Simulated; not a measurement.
Si2H6O3 at 11 levels of theory: results, times and hardware

Si2H6O3 (SMILES O[SiH](O)O[SiH3]) has 11 atoms, and is taken here as neutral and with spin multiplicity 1. A run at the CCSD(T)/def2-TZVPP level (261 basis functions) finished in 3.4 min, on 4 threads of an Arm Neoverse V2. Every run below took under five minutes.

Neighbour distances: Si–O 1.62 to 1.64 Å, Si–H 1.47 to 1.49 Å, O–H 0.96 Å. Single points, computed with an electronic-structure code. Hardware for each run: 4 threads of an Arm Neoverse V2.

Method      Basis                       Energy (hartree)  Correlation energy (hartree)  HOMO–LUMO gap (eV)  Dipole (D)  Wall time  Notes
LDA         def2-TZVPP (261 functions)  −804.61968        –                             6.59                –           1.4 s
BLYP-D4     def2-TZVPP (261 functions)  −808.55637        –                             6.74                –           2.4 s
B97M-V      def2-TZVPP (261 functions)  −808.37099        –                             7.38                –           9.5 s
r²SCAN-D4   def2-TZVPP (261 functions)  −808.42861        –                             7.60                1.43        5.5 s      also forces
HSE06-D4    def2-TZVPP (261 functions)  −808.07957        –                             8.31                –           3.9 s
PBE0-D4     def2-TZVPP (261 functions)  −808.10350        –                             9.08                –           3.7 s
r²SCANh-D4  def2-TZVPP (261 functions)  −808.41266        –                             8.42                –           6.5 s
PBE-QIDH    def2-TZVPP (261 functions)  −807.90783        –                             –                   –           6.5 s      13 frozen orbitals
MP2         def2-QZVPP (491 functions)  −807.36148        −1.03563                      –                   –           25 s       13 frozen orbitals
RPA@PBE     def2-TZVPP (261 functions)  −807.76802        −1.54242                      –                   –           6.0 s      13 frozen orbitals
CCSD(T)     def2-TZVPP (261 functions)  −807.31970        −1.02471                      –                   –           3.4 min    13 frozen orbitals

At the same numerical settings on the same kind of machine, PBE-QIDH/def2-TZVPP took about 4.6 times as long as LDA/def2-TZVPP, RPA@PBE/def2-TZVPP about 4.3 times and CCSD(T)/def2-TZVPP about 140 times. No ratio to LDA/def2-TZVPP is drawn for r²SCAN-D4/def2-TZVPP or MP2/def2-QZVPP, since the runs differ in settings.

The CCSD(T)/def2-TZVPP run was launched with:
    dft run in.yaml --threads 4 --pin off --events-out ev --progress --plain --max-ram 10444MiB

Times are wall-clock times, each measured once on a shared host, where other jobs can slow it. The program was a development build of December 2026, and later builds may differ in speed. Unless noted, its times include a search for a lower state from other starts. Results belong to these settings; their convergence is not shown here.
